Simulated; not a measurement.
What PBE0 and CCSD(T) cost for C2H4BNa

C2H4BNa has 8 atoms, and is taken here as neutral and with spin multiplicity 1. A run at the CCSD(T)/def2-TZVP level (149 basis functions) finished in 48 s, on 1 thread of an Arm Neoverse V1. Every run below took under a minute.

Neighbour distances include: Na–C 2.39 to 2.89 Å, Na–B 2.40 Å, C–C 1.23 Å, B–C 1.59 Å. Single points, computed with an electronic-structure code. Each one ran with 1 thread of an Arm Neoverse V1.

Method   Basis                       Energy (hartree)  Correlation energy (hartree)  HOMO–LUMO gap (eV)  Dipole (D)  Wall time  Notes
PBE0     def2-TZVPD (182 functions)  −265.51827        –                             5.34                7.83        9.6 s      also forces
CCSD(T)  def2-TZVP (149 functions)   −265.25676        −0.66257                      –                   –           48 s       4 frozen orbitals

No ratio is drawn from the two times, since the runs differ in settings.

The CCSD(T)/def2-TZVP run was launched with:
    dft run input.yaml --threads 1 --pin off --max-ram 2610MiB --events-out events.jsonl --progress --plain --runs-dir runs

Times are wall-clock times, each measured once on a host shared with other jobs, which makes it rough. The program was a development build of December 2026, and later builds may differ in speed. Unless noted, its times include a search for a lower state from other starts. The results hold for the settings shown, and need not be converged.
